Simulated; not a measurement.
# How long does CCSD(T) take for SnSi2H5OF?

SnSi2H5OF has 10 atoms, and is taken here as neutral and with spin multiplicity 1. A run at the CCSD(T)/def2-SVP level (115 basis functions) finished in 23 s, on 2 threads of an Intel Xeon Platinum 8259CL (Cascade Lake). Every run below took under a minute.

Neighbour distances include: Sn–Si 2.71 Å, Si–F 1.67 Å, Si–O 1.63 to 1.72 Å, Sn–H 1.80 Å. Single points, run with an electronic-structure code. Settings: core potential. Each one ran with 2 threads of an Intel Xeon Platinum 8259CL (Cascade Lake).

| Method | Basis | Energy (hartree) | Correlation energy (hartree) | HOMO–LUMO gap (eV) | Dipole (D) | Wall time | Notes |
| --- | --- | --- | --- | --- | --- | --- | --- |
| PBE0 | def2-SVPD (166 functions) | −970.75021 | – | 3.83 | 0.78 | 10 s | also forces |
| MP2 | def2-TZVPP (266 functions) | −969.71303 | −1.03751 | – | – | 15 s | 16 frozen orbitals |
| CCSD(T) | def2-SVP (115 functions) | −968.95266 | −0.72306 | – | – | 23 s | 16 frozen orbitals |

No ratio to PBE0/def2-SVPD is drawn for MP2/def2-TZVPP or CCSD(T)/def2-SVP, since the runs differ in settings.

Another geometry was used too. Neighbour distances include: Sn–Si 2.56 Å, Si–F 1.60 Å, Si–O 1.60 to 1.70 Å, Sn–H 1.81 Å. Single point, run with an electronic-structure code. Settings: def2-SVP (115 functions); no search from other starts; core potential. r²SCAN-D4 took 2.4 s on 2 threads of an Intel Xeon Platinum 8259CL (Cascade Lake). Result: energy −971.08040 hartree, HOMO–LUMO gap 2.78 eV.

The CCSD(T)/def2-SVP run was launched with `dft run input.yaml --threads 2 --pin off --max-ram 4350MiB --events-out events.jsonl --progress --plain --runs-dir runs`.

Times are wall-clock times, each measured once on a host shared with other jobs, which makes it rough. The program was a development build of December 2026, and later builds may differ in speed. Unless noted, its times include a search for a lower state from other starts. The results hold for the settings shown, and need not be converged.
